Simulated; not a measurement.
# What PBE and PBE0 cost for COW

COW has 3 atoms, and is taken here with a charge of +2 and with spin multiplicity 1. A run at the PBE0-D4/def2-SVP level (60 basis functions) took 3.0 s, on 2 threads of a virtual AMD Turin (Zen 5). Every run below took under a minute.

Neighbour distances: W–C 2.02 Å, C–O 1.12 Å. Single points, computed with an electronic-structure code. Settings: core potential. Hardware for each run: 2 threads of a virtual AMD Turin (Zen 5).

| Method | Basis | Energy (hartree) | Wall time | Notes |
| --- | --- | --- | --- | --- |
| LDA | def2-TZVPP | −178.40689 | 4.8 s |  |
| PBE-D4 | def2-TZVPP | −179.35277 | 7.1 s |  |
| r²SCAN-D4 | def2-TZVPP | −179.40988 | 13 s |  |
| B3LYP-D4 | def2-TZVPP | −179.47119 | 4.9 s |  |
| PBE0-D4 | def2-SVP (60 functions) | −179.16631 | 3.0 s |  |
| ωB97M-V | def2-TZVPP | −179.34848 | 13 s |  |
| B2PLYP | def2-TZVPP | −179.25447 | 7.0 s | 2 frozen orbitals |

With matching settings and hardware, r²SCAN-D4/def2-TZVPP took about 1.9 times as long as PBE-D4/def2-TZVPP, ωB97M-V/def2-TZVPP about 1.8 times and B2PLYP/def2-TZVPP about as long. No ratio to PBE-D4/def2-TZVPP is drawn for PBE0-D4/def2-SVP, since the runs differ in settings.

The PBE0-D4/def2-SVP run was launched with `dft run input.yaml --threads 2 --pin off --max-ram 5120MiB --backend cpu --events-out ev --progress --plain --runs-dir out`.

Each time is the wall time of a single run on a shared host, where other jobs can slow it. The program was a development build of December 2026, and later builds may differ in speed. Unless noted, its times include a search for a lower state from other starts. Results belong to these settings; their convergence is not shown here.
